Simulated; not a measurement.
# How long does HSE06 take for Ta7NO20?

The system is a supercell of composition Ta7NO20 with a charge of +1 per cell. A run at the HSE06 level (28 atoms, 1×1×1 shifted k mesh) finished in 85 s, on 8 threads of an Arm Neoverse V2, building on an earlier run.

Cell: 28 atoms, edges of 12.505, 6.727 and 13.272 Å, angles of 68.6°, 30.1° and 81.3°, 17.42 Å³ per atom. Single points with forces, computed with an electronic-structure code. Settings: a 1×1×1 shifted k mesh; spin-polarised; total moment held. Hardware for each run: 8 threads of an Arm Neoverse V2.
- PBEsol (plane waves to 550 eV with PAW (an earlier set)): 9.0 s; gap 0.68 eV, largest force 0.023 eV/Å, net moment 1.00 μB
- r²SCAN (plane waves to 500 eV with PAW (an earlier set)): 15 s; gap 1.47 eV, largest force 0.828 eV/Å, net moment 1.00 μB
- HSE06 (plane waves to 420 eV with PAW (an earlier set); started from an earlier run; also populations, field gradients and analysis of states): 85 s; gap 2.76 eV, largest force 1.302 eV/Å, net moment 1.00 μB

No ratio to PBEsol is drawn for r²SCAN or HSE06, since the runs differ in settings.

The HSE06 run was launched with `dft run input.yaml --threads 8 --pin off --max-ram 19783MiB --backend cpu --events-out ev --progress --plain --runs-dir out`.

Each time is the wall time of a single run on a shared host, where other jobs can slow it. The times of the program are those of a development build of December 2026. With spin, its times can include a search for a lower state. Gaps lie between the cell's highest filled and lowest empty level on the k mesh. The 1×1×1 mesh is coarse, and a denser one would cost more. The results hold for the settings shown, and need not be converged.
